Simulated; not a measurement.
# The cost of calculations on AlSnSi2H6

AlSnSi2H6 has 10 atoms, and is taken here with a charge of +1 and with spin multiplicity 1. A run at the r²SCAN-D4/def2-SVP level (110 basis functions) needed 1.9 s, on 2 threads of an Intel Xeon 6975P-C (Granite Rapids).

Neighbour distances include: Sn–Si 2.80 to 2.97 Å, Al–Sn 3.15 Å, Al–Si 2.88 Å, Si–H 1.49 Å. Single points, computed with an electronic-structure code. Hardware for each run: 2 threads of an Intel Xeon 6975P-C (Granite Rapids).

| Method | Basis | Energy (hartree) | HOMO–LUMO gap (eV) | Wall time | Notes |
| --- | --- | --- | --- | --- | --- |
| r²SCAN-D4 | def2-SVP (110 functions) | −1038.59426 | 0.30 | 1.9 s | no search from other starts; core potential |
| HF | STO-3G (60 functions) | −6776.58400 | – | 0.93 s |  |

No cost ratio is given, since the runs differ in settings.

The r²SCAN-D4/def2-SVP run was launched with `dft run input.yaml --threads 2 --pin off --max-ram 4350MiB --events-out events.jsonl --progress --plain --runs-dir runs`.

Times are wall-clock times, each measured once on a shared host, where other jobs can slow it. The program was a development build of December 2026, and later builds may differ in speed. Unless noted, its times include a search for a lower state from other starts. The results hold for the settings shown, and need not be converged.
